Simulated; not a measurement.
# BeSi11O24 at 2 levels of theory: results, times and hardware

The system is a supercell of composition BeSi11O24 with a charge of −1 per cell. A run at the HSE06 level (36 atoms, 1×1×1 shifted k mesh) finished in 17 s, on one NVIDIA H100 GPU and 4 threads of an AMD EPYC 7R13 (Zen 3). Every run below took under a minute.

Cell: 36 atoms, edges of 9.902, 9.902 and 5.443 Å, angles of 90°, 90° and 120°, 12.84 Å³ per atom. Single points with forces, populations and analysis of states, run with an electronic-structure code. Settings: a 1×1×1 shifted k mesh; spin-polarised; symmetry off.

| Method | Basis | Gap (eV) | Largest force (eV/Å) | Net moment (μB) | Wall time | Hardware |
| --- | --- | --- | --- | --- | --- | --- |
| r²SCAN | PAW, 500 eV | 0.24 | 0.320 | 1.00 | 35 s | 4 threads, AMD EPYC 7R13 (Zen 3) |
| HSE06 | PAW, 420 eV | 1.02 | 0.863 | 1.00 | 17 s | 1 × NVIDIA H100 + 4 threads, AMD EPYC 7R13 (Zen 3) |

No ratio is drawn from the two times, since the runs differ in hardware and settings. At one k point in this cell, the results of HSE06 may be off.

The HSE06 run was launched with `dft run in.yaml --threads 4 --pin off --max-ram 42750MiB --runs-dir r --events-out ev --progress --plain --backend cuda --devices 0, --max-vram 37GiB`.

Each time is the wall time of a single run on a host shared with other jobs, which makes it rough. Other jobs may have used the GPU too. The program was a development build of December 2026, and later builds may differ in speed. With spin, its times can include a search for a lower state. Gaps lie between the cell's highest filled and lowest empty level on the k mesh. The 1×1×1 mesh is coarse, and a denser one would cost more. The results hold for the settings shown, and need not be converged.
